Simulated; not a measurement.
# How long does r²SCAN take for CrGe?

The system is a crystal of composition CrGe. A run at the r²SCAN level (8 atoms, 8×8×8 k mesh) finished in 6.0 min, on 1 thread of an Intel Xeon 6975P-C (Granite Rapids). Every run below took under ten minutes.

Cell: 8 atoms, space group P2_13, edges of 4.768 Å, angles of 90°, 13.55 Å³ per atom. Single points with forces, stress and populations, run with an electronic-structure code. Settings: spin-polarised. Each one ran with 1 thread of an Intel Xeon 6975P-C (Granite Rapids).

| Method | Basis | k mesh | Gap (eV) | Pressure (GPa) | Largest force (eV/Å) | Net moment (μB) | Wall time | Notes |
| --- | --- | --- | --- | --- | --- | --- | --- | --- |
| PBE | PAW, 420 eV | 4×4×4 | none | 0.0 | 0.007 | 3.64 | 15 s |  |
| r²SCAN | PAW, 500 eV | 8×8×8 | none | 3.3 | 0.333 | 7.37 | 6.0 min | also bands on a path, DOS, Bader charges and fields on a grid |

No ratio is drawn from the two times, since the runs differ in settings.

The r²SCAN run was launched with `dft run input.yaml --threads 1 --pin off --max-ram 2560MiB --backend cpu --events-out ev --progress --plain --runs-dir out`.

Times are wall-clock times, each measured once on a host shared with other jobs, which makes it rough. The times of the program are those of a development build of December 2026. With spin, its times can include a search for a lower state. Some runs may not have reached the lowest state. Results belong to these settings; their convergence is not shown here.
